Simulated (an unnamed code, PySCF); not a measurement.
# How long does PBE0 take for C3H4FN3?

C3H4FN3 (SMILES Cn1ncc(F)n1) has 11 atoms, and is taken here as neutral and with spin multiplicity 1. An NMR calculation at the PBE0/pcSseg-1 level (139 basis functions) needed 12 s in PySCF, on 1 thread of an Arm Neoverse V1.

Neighbour distances include: C–F 1.32 Å, N–N 1.31 Å, C–N 1.32 to 1.43 Å, C–C 1.40 Å. NMR calculations with field gradients, computed with PySCF 2.14.0 (with in-house routines). Settings: density fitting. Each one ran with 1 thread of an Arm Neoverse V1.
- PW91 (6-31++G**, 150 functions; also fields on a grid): 39 s; mean C shielding 90.1 ppm, mean H shielding 26.96 ppm, HOMO–LUMO gap 5.09 eV
- PBE0 (pcSseg-1, 139 functions): 12 s; mean C shielding 74.5 ppm, mean H shielding 26.81 ppm, HOMO–LUMO gap 7.35 eV
- WP04 (6-311G**, 150 functions): 13 s; mean C shielding 67.3 ppm, mean H shielding 27.66 ppm, HOMO–LUMO gap 6.18 eV

No ratio to PW91/6-31++G** is drawn for PBE0/pcSseg-1 or WP04/6-311G**, since the runs differ in settings.

Neighbour distances include: C–F 1.32 Å, N–N 1.31 Å, C–N 1.32 to 1.43 Å, C–C 1.40 Å. Single point, run with the unnamed code. Settings: def2-SVP (118 functions); no search from other starts. r²SCAN-D4 result: energy −380.29978 hartree.

The r²SCAN-D4/def2-SVP run was launched with `dft run input.yaml --threads 2 --pin off --max-ram 4350MiB --events-out events.jsonl --progress --plain --runs-dir runs`.

Each time is the wall time of a single run on a shared host, where other jobs can slow it. The unnamed code was a development build of December 2026. The results hold for the settings shown, and need not be converged.
